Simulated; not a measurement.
# BGeP at 11 levels of theory: results, times and hardware

BGeP has 3 atoms, and is taken here as neutral and with spin multiplicity 5, which need not be its ground state. A run at the CCSDT(Q)/cc-pVTZ level (107 basis functions) took 2.2 min, on one NVIDIA H100 GPU and 2 threads of an AMD EPYC 7R13 (Zen 3). Every run below took under five minutes.

Neighbour distances: Ge–P 2.24 Å, B–Ge 2.18 Å, B–P 1.79 Å. Single points, run with an electronic-structure code.

| Method | Basis | Energy (hartree) | Correlation energy (hartree) | Wall time | Hardware | Notes |
| --- | --- | --- | --- | --- | --- | --- |
| PBE | cc-pVTZ (107 functions) | −2442.55521 | – | 27 s | 1 × NVIDIA H100 + 2 threads, AMD EPYC 7R13 (Zen 3) | unrestricted |
| r²SCAN | cc-pVTZ (107 functions) | −2443.01730 | – | 35 s | 1 × NVIDIA H100 + 2 threads, AMD EPYC 7R13 (Zen 3) | unrestricted |
| HF | cc-pVTZ (107 functions) | −2440.68350 | – | 12 s | 1 thread, AMD EPYC 7R13 (Zen 3) | unrestricted |
| B3LYP | cc-pVTZ (107 functions) | −2443.11900 | – | 28 s | 1 × NVIDIA H100 + 2 threads, AMD EPYC 7R13 (Zen 3) | unrestricted |
| HSE06 | cc-pVTZ (107 functions) | −2442.63090 | – | 15 s | 1 × NVIDIA H100 + 2 threads, AMD EPYC 7R13 (Zen 3) | unrestricted |
| ωB97M-V | cc-pVTZ (107 functions) | −2442.90980 | – | 34 s | 1 × NVIDIA H100 + 2 threads, AMD EPYC 7R13 (Zen 3) | unrestricted |
| B2PLYP | cc-pVTZ (107 functions) | −2442.49767 | – | 22 s | 1 × NVIDIA H100 + 2 threads, AMD EPYC 7R13 (Zen 3) | 20 frozen orbitals; unrestricted |
| RPA@PBE | cc-pVTZ (107 functions) | −2441.14598 | −0.50339 | 30 s | 1 × NVIDIA H100 + 2 threads, AMD EPYC 7R13 (Zen 3) | 20 frozen orbitals; unrestricted |
| SC-NEVPT2(10,8) | cc-pVDZ (59 functions) | −2440.81090 | – | 3.9 s | 1 thread, Arm Neoverse V2 | frozen core; restricted open-shell; no search from other starts; also forces |
| CCSD(T) | cc-pVTZ (107 functions) | −2441.00141 | −0.31791 | 62 s | 1 × NVIDIA H100 + 2 threads, AMD EPYC 7R13 (Zen 3) | 20 frozen orbitals; unrestricted |
| CCSDT(Q) | cc-pVTZ (107 functions) | −2441.00501 | −0.32151 | 2.2 min | 1 × NVIDIA H100 + 2 threads, AMD EPYC 7R13 (Zen 3) | 20 frozen orbitals; unrestricted |

No ratio to PBE/cc-pVTZ is drawn for the higher levels, because of different hardware or settings or searches for a lower state. CCSDT(Q)/cc-pVTZ lies 3.60 millihartree below CCSD(T)/cc-pVTZ. A busy host probably lengthened several of these runs.

The CCSDT(Q)/cc-pVTZ run was launched with `dft run in.yaml --threads 2 --pin off --events-out ev --progress --plain --max-ram 24576MiB --backend cuda --devices 0, --max-vram 18GiB`.

Each time is the wall time of a single run on a host shared with other jobs, which makes it rough. Other jobs may have used the GPU too. The program was a development build of December 2026, and later builds may differ in speed. Unless noted, its times include a search for a lower state from other starts. Results belong to these settings; their convergence is not shown here.
